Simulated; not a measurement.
# BSiO: results and run times by method

BSiO has 3 atoms, and is taken here with a charge of +1 and with spin multiplicity 1. A run at the CCSDT(Q)/cc-pVTZ level (94 basis functions) needed 13 s, on one NVIDIA H100 GPU and 2 threads of an AMD EPYC 7R13 (Zen 3). Every run below took under a minute.

Neighbour distances: Si–O 1.68 Å, B–O 1.29 Å. Single points, run with an electronic-structure code.

| Method | Basis | Energy (hartree) | Correlation energy (hartree) | Wall time | Hardware | Notes |
| --- | --- | --- | --- | --- | --- | --- |
| PBE | cc-pVTZ (94 functions) | −388.98234 | – | 14 s | 1 thread, AMD EPYC 7R13 (Zen 3) | unrestricted |
| r²SCAN | cc-pVTZ (94 functions) | −389.16094 | – | 45 s | 1 thread, AMD EPYC 7R13 (Zen 3) | unrestricted; also forces |
| HF | cc-pVTZ (94 functions) | −388.21963 | – | 6.0 s | 1 thread, AMD EPYC 7R13 (Zen 3) | unrestricted |
| B3LYP | cc-pVTZ (94 functions) | −389.27605 | – | 18 s | 1 thread, AMD EPYC 7R13 (Zen 3) | unrestricted |
| CAM-B3LYP | cc-pVTZ (94 functions) | −389.21854 | – | 5.0 s | 1 thread, AMD EPYC 7R13 (Zen 3) | unrestricted |
| ωB97M-V | cc-pVTZ (94 functions) | −389.22537 | – | 7.0 s | 1 thread, AMD EPYC 7R13 (Zen 3) | unrestricted; also forces |
| B2PLYP | cc-pVTZ (94 functions) | −389.07044 | – | 7.0 s | 1 thread, AMD EPYC 7R13 (Zen 3) | 7 frozen orbitals; unrestricted |
| RPA@PBE | cc-pVTZ (94 functions) | −388.79790 | −0.62181 | 21 s | 1 thread, AMD EPYC 7R13 (Zen 3) | 7 frozen orbitals; unrestricted |
| CCSD(T) | cc-pVTZ (94 functions) | −388.62109 | −0.40170 | 12 s | 1 thread, AMD EPYC 7R13 (Zen 3) | 7 frozen orbitals; also forces |
| CCSD(T) | def2-QZVPP (184 functions) | −388.65798 | −0.42515 | 17 s | 1 thread, Arm Neoverse V2 | 7 frozen orbitals |
| CCSDT | cc-pVDZ (46 functions) | −388.50060 | −0.33195 | 58 s | 1 thread, Arm Neoverse V2 | 7 frozen orbitals; also forces |
| CCSDT(Q) | cc-pVDZ (46 functions) | −388.50179 | −0.33313 | 6.0 s | 1 thread, Arm Neoverse V2 | 7 frozen orbitals |
| CCSDT(Q) | cc-pVTZ (94 functions) | −388.62262 | −0.40323 | 13 s | 1 × NVIDIA H100 + 2 threads, AMD EPYC 7R13 (Zen 3) | 7 frozen orbitals |

No ratio to PBE/cc-pVTZ is drawn for the higher levels, because of different hardware or settings or searches for a lower state. ⟨S²⟩ of the unrestricted determinant reaches 0.31, against 0.00 for a pure spin state. CCSDT(Q)/cc-pVTZ lies 1.53 millihartree below CCSD(T)/cc-pVTZ. A busy host probably lengthened the run of CCSDT(Q)/cc-pVTZ.

The CCSDT(Q)/cc-pVTZ run was launched with `dft run in.yaml --threads 2 --pin off --events-out ev --progress --plain --max-ram 24576MiB --backend cuda --devices 0, --max-vram 18GiB`.

Times are wall-clock times, each measured once on a host shared with other jobs, which makes it rough. Other jobs may have used the GPU too. The program was a development build of December 2026, and later builds may differ in speed. Unless noted, its times include a search for a lower state from other starts. The results hold for the settings shown, and need not be converged.
